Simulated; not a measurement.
How long does RPA@PBE take for Mo5Se10?

Mo5Se10 has 15 atoms, and is taken here as neutral and with spin multiplicity 1. A run at the RPA@PBE/def2-SVP level (475 basis functions) needed 13 s, on one NVIDIA H100 GPU and 2 threads of an AMD EPYC 7R13 (Zen 3), building on an earlier run. Every run below took under a minute.

Neighbour distances: Mo–Mo 2.31 to 3.70 Å, Mo–Se 2.28 to 3.41 Å, Se–Se 2.34 Å. Single points, computed with an electronic-structure code. Settings: def2-SVP (475 functions); no search from other starts; core potential; started from an earlier run. Each run used one NVIDIA H100 GPU and 2 threads of an AMD EPYC 7R13 (Zen 3).

Method     Energy (hartree)  Correlation energy (hartree)  HOMO–LUMO gap (eV)  Dipole (D)  Wall time  Notes
PBE-D4     −24351.07611      –                             0.56                2.82        6.5 s      density fitting; also forces
revPBE-D4  −24352.83784      –                             0.57                –           4.1 s      density fitting
r²SCAN-D4  −24354.55438      –                             0.67                –           6.0 s      density fitting
PBE0-D4    −24351.48597      –                             1.85                –           12 s       density fitting
MP2        −24338.30834      −5.06677                      –                   –           27 s       90 frozen orbitals
RPA@PBE    −24339.18043      −6.22978                      –                   –           13 s       90 frozen orbitals

No ratio to PBE-D4 is drawn for the higher levels, since the runs differ in settings.

The RPA@PBE run was launched with:
    dft run in.yaml --threads 2 --pin off --events-out ev --progress --plain --max-ram 22528MiB --backend cuda --devices 0, --max-vram 18GiB

Each time is the wall time of a single run on a host shared with other jobs, which makes it rough. Other jobs may have used the GPU too. The program was a development build of December 2026, and later builds may differ in speed. Results belong to these settings; their convergence is not shown here.
